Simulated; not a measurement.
# CHFS at 7 levels of theory: results, times and hardware

CHFS (SMILES F.[C-]#[S+]) has 4 atoms, and is taken here as neutral and with spin multiplicity 1. A run at the CCSD(T)/def2-TZVPD level (132 basis functions) finished in 16 s, on 1 thread of an Intel Xeon at 2.7 GHz. Every run below took under a minute.

Neighbour distances: C–S 1.52 Å, F–H 0.96 Å. No bond of normal length joins CS and HF, which come within 1.70 Å. Single points, run with an electronic-structure code. Settings: def2-TZVPD (132 functions). Each run used 1 thread of an Intel Xeon at 2.7 GHz.

| Method | Energy (hartree) | Correlation energy (hartree) | Wall time | Notes |
| --- | --- | --- | --- | --- |
| BLYP-D3(BJ)-ATM | −536.73487 | – | 1.7 s |  |
| PBE0-D3(BJ) | −536.45315 | – | 1.9 s |  |
| r²SCAN50-D3(BJ)-ATM | −536.58864 | – | 4.2 s |  |
| ωB97X-V | −536.62596 | – | 6.0 s |  |
| RPA@PBE | −536.28879 | −0.91376 | 5.7 s | 7 frozen orbitals |
| CCSD(T) | −536.03940 | −0.62648 | 16 s | 7 frozen orbitals |

On like hardware and at like settings, PBE0-D3(BJ) took about 1.1 times as long as BLYP-D3(BJ)-ATM. No ratio to BLYP-D3(BJ)-ATM is drawn for RPA@PBE or CCSD(T), because of different settings or searches for a lower state.

Another geometry was used too. Neighbour distances: C–S 1.51 Å, F–H 0.95 Å. No bond of normal length joins CS and HF, which come within 1.81 Å. Single point, run with an electronic-structure code. Settings: def2-SVP (51 functions); no search from other starts. r²SCAN-D4 took 2.4 s on 1 thread of an AMD EPYC (Zen 3). Result: energy −536.32604 hartree.

The CCSD(T)/def2-TZVPD run was launched with `dft run job.yaml --threads 1 --pin off --max-ram 2610MiB --events-out events.jsonl --progress --plain --runs-dir runs`.

Times are wall-clock times, each measured once on a shared host, where other jobs can slow it. The program was a development build of December 2026, and later builds may differ in speed. Unless noted, its times include a search for a lower state from other starts. Results belong to these settings; their convergence is not shown here.
